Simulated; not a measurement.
What PBEsol and r²SCAN cost for Sc2CCl2

The system is a crystal of composition Sc2CCl2. A relaxation of cell and atoms at the r²SCAN+rVV10 level (5 atoms, 8×8×8 k mesh) took 79 s, on 2 threads of an Intel Xeon Platinum 8581C (Emerald Rapids). Every run below took under five minutes.

Starting cell: 5 atoms, space group Immm, edges of 6.019 Å, angles of 149.6°, 70.5° and 118.1°, 19.21 Å³ per atom. Relaxation of cell and atoms, run with an electronic-structure code. Further output: fields on a grid. Settings: plane waves to 500 eV with PAW; an 8×8×8 k mesh; no spin polarisation. r²SCAN+rVV10 took 79 s on 2 threads of an Intel Xeon Platinum 8581C (Emerald Rapids). Result: relaxed volume 19.30 Å³/atom, gap 0.50 eV.

Starting cell: 5 atoms, space group Immm, edges of 5.921 Å, angles of 146.6°, 112.7° and 77.3°, 20.69 Å³ per atom. Relaxation of cell and atoms, computed with an electronic-structure code. Further output: fields on a grid. Settings: plane waves to 420 eV with PAW; an 8×8×8 k mesh; no spin polarisation. PBEsol took 2.0 min on 2 threads of an Intel Xeon Platinum 8581C (Emerald Rapids). Result: relaxed volume 19.21 Å³/atom, gap 0.15 eV.

The r²SCAN+rVV10 run was launched with:
    dft run input.yaml --threads 2 --pin off --max-ram 2211MiB --backend cpu --events-out ev --progress --plain --runs-dir out

Each time is the wall time of a single run on a shared host, where other jobs can slow it. The program was a development build of December 2026, and later builds may differ in speed. Gaps are read on the k mesh, which can miss the band edges. Results belong to these settings; their convergence is not shown here.
